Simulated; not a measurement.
# YH3O3 at 4 levels of theory: results, times and hardware

The system is a crystal of composition YH3O3. A run at the HSE06 level (14 atoms, 6×6×4 k mesh) took 2.0 min, on one NVIDIA H100 GPU and 2 threads of an AMD EPYC 7R13 (Zen 3). Every run below took under five minutes.

Cell: 14 atoms, space group P6_3/m, edges of 6.280, 6.280 and 3.531 Å, angles of 90°, 90° and 120°, 8.61 Å³ per atom. Single points with forces, stress and bands on a path, computed with an electronic-structure code. Settings: no spin polarisation. Each run used one NVIDIA H100 GPU and 2 threads of an AMD EPYC 7R13 (Zen 3).
- PBE (plane waves to 420 eV with PAW; 6×6×8 mesh; also fields on a grid): 30 s; gap 3.85 eV, pressure 3.5 GPa, largest force 0.410 eV/Å
- r²SCAN (plane waves to 500 eV with PAW; 6×6×8 mesh): 22 s; gap 4.41 eV, pressure 0.0 GPa, largest force 0.003 eV/Å
- HSE06 (plane waves to 420 eV with PAW; 6×6×4 mesh; also fields on a grid): 2.0 min; gap 5.56 eV, pressure −0.4 GPa, largest force 0.195 eV/Å
- PBE0 (plane waves to 420 eV with PAW; 6×6×4 mesh; also fields on a grid): 1.8 min; gap 6.30 eV, pressure −0.5 GPa, largest force 0.190 eV/Å

No ratio to PBE is drawn for r²SCAN, HSE06 or PBE0, since the runs differ in settings.

Starting cell: 14 atoms, space group P6_3/m, edges of 6.373, 6.373 and 3.538 Å, angles of 90°, 90° and 120°, 8.89 Å³ per atom. Relaxation of cell and atoms, computed with an electronic-structure code. Settings: plane waves to 500 eV with PAW; a 6×6×6 k mesh; no spin polarisation. r²SCAN took 44 s on one NVIDIA H100 GPU and 2 threads of an AMD EPYC 7R13 (Zen 3). Result: relaxed volume 8.61 Å³/atom, gap 4.41 eV.

Each time is the wall time of a single run on a host shared with other jobs, which makes it rough. Other jobs may have used the GPU too. The program was a development build of December 2026, and later builds may differ in speed. Gaps are read on the k mesh, which can miss the band edges. Results belong to these settings; their convergence is not shown here.
